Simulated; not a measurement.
CaGdAlO4 at 3 levels of theory: results, times and hardware

The system is a crystal of composition CaGdAlO4. A relaxation of cell and atoms at the r²SCAN level (7 atoms, 8×8×8 k mesh) needed 2.6 min, on 8 threads of an Arm Neoverse V1. Every run below took under five minutes.

Starting cell: 7 atoms, space group I4mm, edges of 6.551 Å, angles of 147.1°, 147.1° and 47.2°, 11.79 Å³ per atom. Relaxations of cell and atoms, run with an electronic-structure code. Further output: populations. Settings: an 8×8×8 k mesh; spin-polarised.

Method  Basis        Relaxed volume (Å³/atom)  Gap (eV)  Net moment (μB)  Wall time  Hardware
PBE     PAW, 420 eV  11.65                     2.68      7.00             58 s       8 threads, Arm Neoverse V2
PBEsol  PAW, 420 eV  11.26                     2.76      7.00             55 s       8 threads, Arm Neoverse V2
r²SCAN  PAW, 500 eV  11.36                     3.73      7.00             2.6 min    8 threads, Arm Neoverse V1

No ratio to PBE is drawn for r²SCAN, since the runs differ in hardware and settings.

The r²SCAN run was launched with:
    dft run input.yaml --threads 8 --pin off --max-ram 14336MiB --backend cpu --events-out ev --progress --plain --runs-dir out

Times are wall-clock times, each measured once on a host shared with other jobs, which makes it rough. The program was a development build of December 2026, and later builds may differ in speed. Gaps are read on the k mesh, which can miss the band edges. Some runs may not have reached the lowest state. The results hold for the settings shown, and need not be converged.
